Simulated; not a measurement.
# The cost of calculations on Al3Bi2Sb

The system is a crystal of composition Al3Bi2Sb. A run at the r²SCAN level (6 atoms, 8×8×8 k mesh) took 38 s, on 2 threads of an Arm Neoverse V2.

Cell: 6 atoms, space group I-4m2, edges of 9.965 Å, angles of 154.2°, 154.2° and 36.9°, 31.27 Å³ per atom. Single points with forces, stress and bands on a path, computed with an electronic-structure code. Settings: an 8×8×8 k mesh; no spin polarisation. Each run used 2 threads of an Arm Neoverse V2.

| Method | Basis | Gap (eV) | Pressure (GPa) | Largest force (eV/Å) | Wall time |
| --- | --- | --- | --- | --- | --- |
| PBE | PAW, 420 eV | 0.22 | 1.3 | 0.026 | 21 s |
| r²SCAN | PAW, 500 eV | 0.69 | 0.0 | 0.000 | 38 s |

No cost ratio is given, since the runs differ in settings.

The r²SCAN run was launched with `dft run input.yaml --threads 2 --pin off --max-ram 3686MiB --backend cpu --events-out ev --progress --plain --runs-dir out`.

Each time is the wall time of a single run on a host shared with other jobs, which makes it rough. The times of the program are those of a development build of December 2026. Gaps are read on the k mesh, which can miss the band edges. The results hold for the settings shown, and need not be converged.
